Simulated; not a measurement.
# The cost of calculations on C4H8AlBCl2

C4H8AlBCl2 has 16 atoms, and is taken here as neutral and with spin multiplicity 1. A run at the CCSD(T)/def2-SVP level (164 basis functions) finished in 24 s, on 4 threads of an Intel Xeon Platinum 8488C (Sapphire Rapids). Every run below took under a minute.

Neighbour distances include: Al–Cl 2.11 to 2.12 Å, Al–C 1.96 Å, C–C 1.48 to 1.61 Å, B–C 1.51 Å. Single points, run with an electronic-structure code. Each run used 4 threads of an Intel Xeon Platinum 8488C (Sapphire Rapids).

| Method | Basis | Energy (hartree) | Correlation energy (hartree) | Wall time | Notes |
| --- | --- | --- | --- | --- | --- |
| MP2 | def2-TZVPP (393 functions) | −1343.16871 | −1.23698 | 10 s | 20 frozen orbitals |
| CCSD(T) | def2-SVP (164 functions) | −1342.42174 | −1.08075 | 24 s | 20 frozen orbitals |

No cost ratio is given, since the runs differ in settings.

Another geometry was used too. Neighbour distances include: Al–Cl 2.04 Å, Al–C 2.00 Å, C–C 1.48 to 1.53 Å, B–C 1.53 Å. Single point, computed with an electronic-structure code. Settings: def2-SVP (164 functions); no search from other starts. r²SCAN-D4 took 1.6 s on 4 threads of an Intel Xeon Platinum 8488C (Sapphire Rapids). Result: energy −1344.32798 hartree.

The CCSD(T)/def2-SVP run was launched with `dft run input.yaml --threads 4 --pin off --max-ram 7830MiB --events-out events.jsonl --progress --plain --runs-dir runs`.

Each time is the wall time of a single run on a shared host, where other jobs can slow it. The times of the program are those of a development build of December 2026. Unless noted, its times include a search for a lower state from other starts. The results hold for the settings shown, and need not be converged.
